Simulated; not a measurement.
C4H10AlB: results and run times by method

C4H10AlB has 16 atoms, and is taken here as neutral and with spin multiplicity 1. A run at the r²SCAN-D4/def2-SVP level (138 basis functions) needed 1.6 s, on 2 threads of an Intel Xeon 6975P-C (Granite Rapids). Every run below took under ten seconds.

Neighbour distances include: Al–C 2.01 Å, Al–B 2.04 Å, C–C 1.34 to 1.47 Å, B–C 1.70 Å. Single points, computed with an electronic-structure code. Hardware for each run: 2 threads of an Intel Xeon 6975P-C (Granite Rapids).

Method     Basis                     Energy (hartree)  HOMO–LUMO gap (eV)  Wall time  Notes
r²SCAN-D4  def2-SVP (138 functions)  −425.30573        3.73                1.6 s      no search from other starts
HF         STO-3G (44 functions)     −418.77882        –                   0.18 s

No cost ratio is given, since the runs differ in settings.

The r²SCAN-D4/def2-SVP run was launched with:
    dft run input.yaml --threads 2 --pin off --max-ram 5220MiB --events-out events.jsonl --progress --plain --runs-dir runs

Times are wall-clock times, each measured once on a host shared with other jobs, which makes it rough. The times of the program are those of a development build of December 2026. Unless noted, its times include a search for a lower state from other starts. The results hold for the settings shown, and need not be converged.
